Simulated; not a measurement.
# What PBE and HSE06 cost for GdSe2

The system is a crystal of composition GdSe2. A run at the HSE06 level (3 atoms, 6×6×6 k mesh) needed 2.6 min, on 2 threads of an Arm Neoverse V2, building on an earlier run.

Cell: 3 atoms, space group Fm-3m, edges of 4.897 Å, angles of 60°, 27.68 Å³ per atom. Single points with forces, stress and populations, computed with an electronic-structure code. Settings: plane waves to 420 eV with PAW. Each one ran with 2 threads of an Arm Neoverse V2.
- PBE+U (8×8×8 mesh; U = 6 eV on Gd; no spin polarisation): 11 s; no gap, pressure −1.6 GPa
- HSE06 (6×6×6 mesh; spin-polarised; started from an earlier run; also fields on a grid): 2.6 min; no gap, pressure −1.0 GPa, net moment 6.84 μB

No cost ratio is given, since the runs differ in settings.

The HSE06 run was launched with `dft run input.yaml --threads 2 --pin off --max-ram 2662MiB --backend cpu --events-out ev --progress --plain --runs-dir out`.

Times are wall-clock times, each measured once on a host shared with other jobs, which makes it rough. The times of the program are those of a development build of December 2026. With spin, its times can include a search for a lower state. The results hold for the settings shown, and need not be converged.
